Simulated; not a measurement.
The cost of calculations on BSnH5O2

BSnH5O2 (SMILES [BH2][SnH]([OH])[OH]) has 9 atoms, and is taken here as neutral and with spin multiplicity 1. A run at the CCSD(T)/def2-TZVPP level (213 basis functions) finished in 1.9 min, on 4 threads of an Arm Neoverse V1. Every run below took under five minutes.

Neighbour distances include: Sn–O 1.97 Å, B–Sn 2.25 Å, Sn–H 1.72 Å, O–H 0.96 Å. Single points, computed with an electronic-structure code. Settings: core potential. Each run used 4 threads of an Arm Neoverse V1.

Method     Basis                       Energy (hartree)  Correlation energy (hartree)  HOMO–LUMO gap (eV)  Dipole (D)  Wall time  Notes
PBE-D4     def2-TZVPP (213 functions)  −392.46121        –                             2.77                2.06        1.9 s      also forces
r²SCAN-D4  def2-TZVPP (213 functions)  −392.65758        –                             3.48                2.16        3.8 s      also forces
B3LYP-D4   def2-TZVPP (213 functions)  −392.76268        –                             4.95                2.25        3.1 s      also forces
PBE0-D4    def2-TZVPP (213 functions)  −392.47699        –                             5.42                –           2.0 s
ωB97X-V    def2-TZVPP (213 functions)  −392.59640        –                             10.12               –           6.0 s
B2PLYP     def2-TZVPP (213 functions)  −392.33693        –                             –                   –           4.2 s      7 frozen orbitals
MP2        def2-QZVPP (403 functions)  −391.92917        −1.17501                      –                   –           13 s       7 frozen orbitals
CCSD(T)    def2-TZVPP (213 functions)  −391.70523        −0.96254                      –                   –           1.9 min    7 frozen orbitals

On like hardware and at like settings, r²SCAN-D4/def2-TZVPP took about 2.0 times as long as PBE-D4/def2-TZVPP, and B3LYP-D4/def2-TZVPP about 1.6 times. No ratio to PBE-D4/def2-TZVPP is drawn for the other higher levels, since the runs differ in settings.

The CCSD(T)/def2-TZVPP run was launched with:
    dft run in.yaml --threads 4 --pin off --events-out ev --progress --plain --max-ram 10444MiB

Each time is the wall time of a single run on a host shared with other jobs, which makes it rough. The program was a development build of December 2026, and later builds may differ in speed. Unless noted, its times include a search for a lower state from other starts. Results belong to these settings; their convergence is not shown here.
